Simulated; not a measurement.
# The cost of calculations on Au2F2

Au2F2 has 4 atoms, and is taken here as neutral and with spin multiplicity 3, which need not be its ground state. A run at the RPA@PBE/def2-TZVP level (142 basis functions) took 4.9 s, on 4 threads of an Arm Neoverse V2, building on an earlier run. Every run below took under ten seconds.

Neighbour distances: Au–Au 2.66 Å, Au–F 1.90 to 2.25 Å. Single points, run with an electronic-structure code. Settings: def2-TZVP (142 functions); unrestricted; no search from other starts; core potential; started from an earlier run. Each one ran with 4 threads of an Arm Neoverse V2.

| Method | Energy (hartree) | Correlation energy (hartree) | Wall time | Notes |
| --- | --- | --- | --- | --- |
| PBE-D4 | −471.09955 | – | 2.4 s |  |
| revPBE-D4 | −471.30812 | – | 2.4 s |  |
| r²SCAN-D4 | −471.23408 | – | 5.5 s |  |
| BHLYP-D4 | −470.82174 | – | 4.2 s |  |
| PBE0-D4 | −470.97975 | – | 3.5 s |  |
| r²SCANh-D4 | −471.16456 | – | 6.0 s |  |
| RPA@PBE | −470.23348 | −1.88514 | 4.9 s | 2 frozen orbitals |

No ratio to PBE-D4 is drawn for the higher levels, because of a start from an earlier run.

The RPA@PBE run was launched with `dft run in.yaml --threads 4 --pin off --events-out ev --progress --plain --max-ram 3916MiB`.

Each time is the wall time of a single run on a shared host, where other jobs can slow it. The program was a development build of December 2026, and later builds may differ in speed. Results belong to these settings; their convergence is not shown here.
